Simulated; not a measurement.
# The cost of calculations on NaAl48N48

The system is a supercell of composition NaAl48N48. A run at the HSE06 level (97 atoms, 1×1×1 shifted k mesh) finished in 28 s, on one NVIDIA GB200 GPU and 8 threads of an Arm Neoverse V2. Every run below took under a minute.

Cell: 97 atoms, edges of 9.341, 10.787 and 9.967 Å, angles of 90°, 10.35 Å³ per atom. Single point with forces, populations and analysis of states, run with an electronic-structure code. Settings: plane waves to 420 eV with PAW; a 1×1×1 shifted k mesh; spin-polarised; symmetry off. HSE06 took 28 s on one NVIDIA GB200 GPU and 8 threads of an Arm Neoverse V2. Result: gap 0.36 eV, largest force 0.214 eV/Å, net moment 1.00 μB.

At one k point in this cell, the results of HSE06 may be off.

Cell: 97 atoms, edges of 9.341, 10.787 and 9.967 Å, angles of 90°, 10.35 Å³ per atom. Its atoms' positions may differ from those above. Single point with forces, populations and analysis of states, computed with an electronic-structure code. Settings: plane waves to 500 eV with PAW; a 1×1×1 shifted k mesh; spin-polarised; symmetry off. r²SCAN took 6.5 s on one NVIDIA GB200 GPU and 8 threads of an Arm Neoverse V2. Result: gap 0.11 eV, largest force 0.113 eV/Å, net moment 0.99 μB.

The HSE06 run was launched with `dft run in.yaml --threads 8 --pin off --max-ram 118750MiB --runs-dir r --events-out ev --progress --plain --backend cuda --devices 0, --max-vram 170GiB`.

Each time is the wall time of a single run on a host shared with other jobs, which makes it rough. Other jobs may have used the GPU too. The program was a development build of December 2026, and later builds may differ in speed. With spin, its times can include a search for a lower state. Gaps lie between the cell's highest filled and lowest empty level on the k mesh. The results hold for the settings shown, and need not be converged.
